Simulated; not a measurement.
The cost of calculations on C4H13NSi

C4H13NSi has 19 atoms, and is taken here as neutral and with spin multiplicity 3, which need not be its ground state. A run at the PBE0-D4/def2-TZVP level (270 basis functions) finished in 23 s, on 4 threads of an Intel Xeon at 2.5 GHz.

Neighbour distances include: Si–N 1.76 Å, Si–C 1.89 to 1.90 Å, C–N 1.45 Å, N–H 1.02 Å. Single points, computed with an electronic-structure code. Settings: def2-TZVP (270 functions); unrestricted; no search from other starts. Each run used 4 threads of an Intel Xeon at 2.5 GHz.

Method     Energy (hartree)  Wall time  Notes
PBE-D4     −504.00610        14 s       started from an earlier run
r²SCAN-D4  −504.28351        21 s       started from an earlier run
PBE0-D4    −504.05966        23 s

No ratio to PBE-D4 is drawn for r²SCAN-D4 or PBE0-D4, because of different settings or a start from an earlier run.

The PBE0-D4 run was launched with:
    dft run in.yaml --threads 4 --pin off --events-out ev --progress --plain --max-ram 4787MiB

Each time is the wall time of a single run on a host shared with other jobs, which makes it rough. The times of the program are those of a development build of December 2026. Results belong to these settings; their convergence is not shown here.
